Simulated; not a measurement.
# The cost of calculations on C7H5O2Ru

C7H5O2Ru has 15 atoms, and is taken here as neutral and with spin multiplicity 2. A run at the MP2/def2-TZVP level (349 basis functions) took 32 s, on 4 threads of an Arm Neoverse V2, building on an earlier run. Every run below took under five minutes.

Neighbour distances: Ru–C 1.87 to 2.31 Å, C–O 1.17 Å, C–C 1.43 to 1.45 Å, C–H 1.10 Å. Single points, run with an electronic-structure code. Settings: unrestricted; no search from other starts. Hardware for each run: 4 threads of an Arm Neoverse V2.

| Method | Basis | Energy (hartree) | Correlation energy (hartree) | Dipole (D) | Wall time | Notes |
| --- | --- | --- | --- | --- | --- | --- |
| PBE-D4 | def2-TZVP (349 functions) | −514.92108 | – | – | 13 s | core potential; started from an earlier run |
| r²SCAN-D4 | def2-TZVP (349 functions) | −515.18600 | – | 3.81 | 32 s | core potential; started from an earlier run; also forces |
| HF | STO-3G (77 functions) | −4810.14759 | – | – | 3.2 s |  |
| HSE06-D4 | def2-TZVP (349 functions) | −514.84612 | – | – | 30 s | core potential; started from an earlier run |
| PBE0-D4 | def2-TZVP (349 functions) | −514.86847 | – | – | 36 s | core potential; started from an earlier run |
| ωB97M-V | def2-TZVP (349 functions) | −515.12099 | – | – | 74 s | core potential; started from an earlier run |
| MP2 | def2-TZVP (349 functions) | −514.13755 | −2.12802 | – | 32 s | 9 frozen orbitals; core potential; started from an earlier run |

No ratio to PBE-D4/def2-TZVP is drawn for the higher levels, because of different settings or a start from an earlier run. ⟨S²⟩ of the unrestricted determinant reaches 1.09, against 0.75 for a pure spin state.

The MP2/def2-TZVP run was launched with `dft run in.yaml --threads 4 --pin off --events-out ev --progress --plain --max-ram 6963MiB`.

Times are wall-clock times, each measured once on a shared host, where other jobs can slow it. The program was a development build of December 2026, and later builds may differ in speed. The results hold for the settings shown, and need not be converged.
